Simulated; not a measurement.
# C4H4N2SSi: results and run times by method

C4H4N2SSi (SMILES N#Cc1cnc([SiH3])s1) has 12 atoms, and is taken here as neutral and with spin multiplicity 1. A run at the CCSD(T)/def2-SVP level (140 basis functions) took 31 s, on 2 threads of an Intel Xeon Platinum 8488C (Sapphire Rapids).

Neighbour distances include: C–S 1.73 to 1.75 Å, Si–C 1.89 Å, C–N 1.17 to 1.35 Å, C–C 1.39 to 1.41 Å. Single points, run with an electronic-structure code. Each run used 2 threads of an Intel Xeon Platinum 8488C (Sapphire Rapids).

| Method | Basis | Energy (hartree) | Correlation energy (hartree) | Wall time | Notes |
| --- | --- | --- | --- | --- | --- |
| MP2 | def2-TZVPP (326 functions) | −950.54573 | −1.29919 | 15 s | 16 frozen orbitals |
| CCSD(T) | def2-SVP (140 functions) | −949.85295 | −1.14871 | 31 s | 16 frozen orbitals |

No ratio is drawn from the two times, since the runs differ in settings.

Another geometry was used too. Neighbour distances include: C–S 1.73 to 1.75 Å, Si–C 1.89 Å, C–N 1.15 to 1.34 Å, C–C 1.38 to 1.40 Å. Single point, run with an electronic-structure code. Settings: def2-SVP (140 functions); no search from other starts. r²SCAN-D4 took 3.3 s on 2 threads of an Intel Xeon Platinum 8488C (Sapphire Rapids). Result: energy −951.37399 hartree, HOMO–LUMO gap 4.04 eV.

The CCSD(T)/def2-SVP run was launched with `dft run input.yaml --threads 2 --pin off --max-ram 5220MiB --events-out events.jsonl --progress --plain --runs-dir runs`.

Times are wall-clock times, each measured once on a shared host, where other jobs can slow it. The times of the program are those of a development build of December 2026. Unless noted, its times include a search for a lower state from other starts. Results belong to these settings; their convergence is not shown here.
